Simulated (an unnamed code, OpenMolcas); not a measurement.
# The cost of calculations on SiF3

SiF3 (SMILES F[Si-](F)F) has 4 atoms, and is taken here with a charge of −1 and with spin multiplicity 3, which need not be its ground state. A run at the full CI/STO-3G level (24 basis functions) took 0.82 s in the unnamed code, on 1 thread of an AMD EPYC 9R45 (Zen 5).

Neighbour distances: Si–F 1.69 to 1.70 Å. Single points, computed with the unnamed code. Settings: STO-3G (24 functions); unrestricted. Each run used 1 thread of an AMD EPYC 9R45 (Zen 5).

| Method | Energy (hartree) | Correlation energy (hartree) | Wall time | Notes |
| --- | --- | --- | --- | --- |
| PBE | −580.47590 | – | 5.7 s |  |
| revPBE | −580.77460 | – | 6.3 s |  |
| r²SCAN | −580.83485 | – | 16 s |  |
| HF | −579.30844 | – | 0.26 s |  |
| B3LYP | −580.89950 | – | 3.3 s |  |
| HSE06 | −580.55439 | – | 4.2 s |  |
| ωB97M-V | −580.95355 | – | 48 s |  |
| B2PLYP | −580.44060 | – | 2.8 s | 8 frozen orbitals |
| MP2 | −579.36027 | −0.05184 | 0.24 s | 8 frozen orbitals |
| RPA@PBE | −579.45401 | −0.20525 | 15 s | 8 frozen orbitals |
| CCSD(T) | −579.38264 | −0.07420 | 0.42 s | 8 frozen orbitals |
| CCSDT | −579.38399 | −0.07556 | 1.5 s | 8 frozen orbitals |
| CCSDT(Q) | −579.38428 | −0.07584 | 1.9 s | 8 frozen orbitals |
| full CI | −579.38418 | – | 0.82 s | 8 frozen orbitals |

No ratio to PBE is drawn for the higher levels, because of different settings or searches for a lower state. CCSDT(Q) lies 1.64 millihartree below CCSD(T).

The geometry is the same as above. Single points, computed with OpenMolcas 26.06. Settings: STO-3G (24 functions); unrestricted. Each run used 1 thread of an Arm Neoverse V1.

| Method | Energy (hartree) |
| --- | --- |
| PBE | −580.47590 |
| r²SCAN | −580.83486 |
| HF | −579.30844 |
| B3LYP | −580.89950 |

The highest filled level lies above zero in at least one run, where the extra charge is then held only by the finite basis.

The full CI run was launched with `dft run job.yaml --threads 1 --pin off --max-ram 2610MiB --events-out events.jsonl --progress --plain --runs-dir runs`.

Times are wall-clock times, each measured once on a shared host, where other jobs can slow it. The times of the unnamed code are those of a development build of December 2026. Unless noted, its times include a search for a lower state from other starts. Results belong to these settings; their convergence is not shown here.
